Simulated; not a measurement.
# Na3H3 at 6 levels of theory: results, times and hardware

Na3H3 has 6 atoms, and is taken here as neutral and with spin multiplicity 1. A run at the CCSD(T)/def2-TZVPP level (138 basis functions) took 17 s, on 4 threads of an Arm Neoverse V2, building on an earlier run.

Neighbour distances: Na–Na 3.01 to 3.54 Å, Na–H 2.07 to 2.10 Å, H–H 0.75 Å. No bond of normal length joins Na3H and H2, which come within 2.51 Å. Single points, computed with an electronic-structure code. Settings: no search from other starts; started from an earlier run. Each one ran with 4 threads of an Arm Neoverse V2.

| Method | Basis | Energy (hartree) | Correlation energy (hartree) | HOMO–LUMO gap (eV) | Dipole (D) | Wall time | Notes |
| --- | --- | --- | --- | --- | --- | --- | --- |
| PBE-D4 | def2-TZVP (114 functions) | −488.28326 | – | 1.19 | 0.19 | 1.0 s | also forces |
| r²SCAN-D4 | def2-TZVP (114 functions) | −488.53666 | – | 1.42 | – | 1.8 s |  |
| B3LYP-D4 | def2-TZVP (114 functions) | −488.69376 | – | 1.94 | – | 1.1 s |  |
| HSE06-D4 | def2-TZVP (114 functions) | −488.31181 | – | 1.52 | – | 1.1 s |  |
| PBE0-D4 | def2-TZVP (114 functions) | −488.32779 | – | 2.18 | – | 0.80 s |  |
| CCSD(T) | def2-TZVPP (138 functions) | −487.87732 | −0.62129 | – | – | 17 s | 3 frozen orbitals |

No ratio to PBE-D4/def2-TZVP is drawn for the higher levels, since the runs differ in settings.

The CCSD(T)/def2-TZVPP run was launched with `dft run in.yaml --threads 4 --pin off --events-out ev --progress --plain --max-ram 3916MiB`.

Times are wall-clock times, each measured once on a host shared with other jobs, which makes it rough. The program was a development build of December 2026, and later builds may differ in speed. Results belong to these settings; their convergence is not shown here.
